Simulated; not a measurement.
# C4H4F2OS: results and run times by method

C4H4F2OS (SMILES O=CC(F)=CSCF) has 12 atoms, and is taken here as neutral and with spin multiplicity 1. A run at the CCSD(T)/def2-SVP level (136 basis functions) took 35 s, on 4 threads of an Arm Neoverse V1. Every run below took under a minute.

Neighbour distances include: C–S 1.73 to 1.81 Å, C–F 1.34 to 1.36 Å, C–O 1.21 Å, C–C 1.35 to 1.46 Å. Single points, run with an electronic-structure code. Hardware for each run: 4 threads of an Arm Neoverse V1.
- MP2 (def2-TZVPP, 315 functions; 12 frozen orbitals): 11 s; energy −826.73739 hartree, correlation energy −1.53354 hartree
- CCSD(T) (def2-SVP, 136 functions; 12 frozen orbitals): 35 s; energy −825.83188 hartree, correlation energy −1.28630 hartree

No ratio is drawn from the two times, since the runs differ in settings.

Another geometry was used too. Neighbour distances include: C–S 1.71 to 1.85 Å, C–F 1.35 to 1.36 Å, C–O 1.22 Å, C–C 1.35 to 1.43 Å. Single point, computed with an electronic-structure code. Settings: def2-SVP (136 functions); no search from other starts. r²SCAN-D4 took 1.8 s on 4 threads of an Arm Neoverse V1. Result: energy −827.18849 hartree.

The CCSD(T)/def2-SVP run was launched with `dft run input.yaml --threads 4 --pin off --max-ram 7830MiB --events-out events.jsonl --progress --plain --runs-dir runs`.

Times are wall-clock times, each measured once on a host shared with other jobs, which makes it rough. The program was a development build of December 2026, and later builds may differ in speed. Unless noted, its times include a search for a lower state from other starts. The results hold for the settings shown, and need not be converged.
